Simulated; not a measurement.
# C3H4AgClN2 at 7 levels of theory: results, times and hardware

C3H4AgClN2 has 11 atoms, and is taken here as neutral and with spin multiplicity 1. A run at the CCSD(T)/def2-SVP level (139 basis functions) needed 51 s, on 4 threads of an Arm Neoverse V2, building on an earlier run. Every run below took under a minute.

Neighbour distances include: Ag–Cl 2.29 Å, Ag–C 2.05 Å, C–N 1.36 to 1.39 Å, C–C 1.37 Å. Single points, run with an electronic-structure code. Settings: no search from other starts; core potential; started from an earlier run. Each one ran with 4 threads of an Arm Neoverse V2.

| Method | Basis | Energy (hartree) | Correlation energy (hartree) | HOMO–LUMO gap (eV) | Wall time | Notes |
| --- | --- | --- | --- | --- | --- | --- |
| LDA | def2-TZVP (256 functions) | −829.91444 | – | 3.41 | 2.0 s |  |
| BLYP-D4 | def2-TZVP (256 functions) | −833.49396 | – | 3.44 | 3.5 s |  |
| B97M-V | def2-TZVP (256 functions) | −833.43407 | – | 4.00 | 16 s |  |
| r²SCAN-D4 | def2-TZVP (256 functions) | −833.47992 | – | 3.89 | 7.5 s |  |
| PBE0-D4 | def2-TZVP (256 functions) | −833.16973 | – | 5.63 | 6.5 s |  |
| MP2 | def2-TZVP (256 functions) | −832.14165 | −1.55983 | – | 5.5 s | 10 frozen orbitals |
| CCSD(T) | def2-SVP (139 functions) | −831.41934 | −1.27646 | – | 51 s | 10 frozen orbitals |

No ratio to LDA/def2-TZVP is drawn for the higher levels, because of different settings or a start from an earlier run.

The CCSD(T)/def2-SVP run was launched with `dft run in.yaml --threads 4 --pin off --events-out ev --progress --plain --max-ram 4787MiB`.

Each time is the wall time of a single run on a host shared with other jobs, which makes it rough. The program was a development build of December 2026, and later builds may differ in speed. The results hold for the settings shown, and need not be converged.
